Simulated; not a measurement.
# WPH8F: results and run times by method

WPH8F has 11 atoms, and is taken here as neutral and with spin multiplicity 1. A geometry optimisation at the PBE0/def2-SVP level (104 basis functions) needed 27 s, on 2 threads of an Arm Neoverse V2.

Neighbour distances at the start: W–P 2.43 Å, W–H 1.67 to 1.73 Å, P–H 1.43 Å, F–H 0.93 Å. No bond of normal length joins WPH7 and HF, which come within 2.61 Å. Geometry optimisation, computed with an electronic-structure code. Settings: def2-SVP (104 functions); core potential. PBE0 took 27 s on 2 threads of an Arm Neoverse V2. Result: energy −512.54868 hartree, dipole 2.58 D.

Neighbour distances at the start: W–P 2.44 Å, W–H 1.69 to 1.74 Å, P–H 1.44 Å, F–H 0.94 Å. No bond of normal length joins WPH7 and HF, which come within 2.61 Å. Geometry optimisation, computed with an electronic-structure code. Settings: def2-SVP (104 functions); core potential. BLYP-D4 took 7.3 s on 2 threads of an AMD EPYC 9R45 (Zen 5). Result: energy −512.76888 hartree, dipole 2.19 D.

The PBE0 run was launched with `dft run input.yaml --threads 2 --pin off --max-ram 3072MiB --backend cpu --events-out ev --progress --plain --runs-dir out`.

Times are wall-clock times, each measured once on a host shared with other jobs, which makes it rough. The program was a development build of December 2026, and later builds may differ in speed. Unless noted, its times include a search for a lower state from other starts. Results belong to these settings; their convergence is not shown here.
